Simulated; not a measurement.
# C10H10O2Ru: results and run times by method

C10H10O2Ru has 23 atoms, and is taken here with a charge of −1 and with spin multiplicity 2. A run at the B3LYP-D4/def2-TZVP level (472 basis functions) needed 6.0 s, on one NVIDIA H100 GPU and 2 threads of an AMD EPYC 7R13 (Zen 3), building on an earlier run. Every run below took under ten seconds.

Neighbour distances: Ru–C 1.85 to 2.30 Å, C–O 1.17 Å, C–C 1.35 to 1.48 Å, C–H 1.10 to 1.11 Å. Single points, run with an electronic-structure code. Settings: def2-TZVP (472 functions); unrestricted; no search from other starts; density fitting; core potential. Each one ran with one NVIDIA H100 GPU and 2 threads of an AMD EPYC 7R13 (Zen 3).

| Method | Energy (hartree) | Wall time | Notes |
| --- | --- | --- | --- |
| BLYP-D4 | −632.55293 | 4.6 s | started from an earlier run |
| PBE-D4 | −632.12055 | 4.0 s | started from an earlier run |
| r²SCAN-D4 | −632.46449 | 6.0 s | started from an earlier run |
| B3LYP-D4 | −632.76486 | 6.0 s | started from an earlier run |
| BHLYP-D4 | −632.22899 | 4.0 s | started from an earlier run |
| PBE0-D4 | −632.07304 | 6.5 s |  |

No ratio to PBE-D4 is drawn for the higher levels, because of different settings or a start from an earlier run. The highest filled level lies above zero in at least one run, where the extra charge is then held only by the finite basis.

The B3LYP-D4 run was launched with `dft run in.yaml --threads 2 --pin off --events-out ev --progress --plain --max-ram 22528MiB --backend cuda --devices 0, --max-vram 18GiB`.

Times are wall-clock times, each measured once on a host shared with other jobs, which makes it rough. Other jobs may have used the GPU too. The times of the program are those of a development build of December 2026. The results hold for the settings shown, and need not be converged.
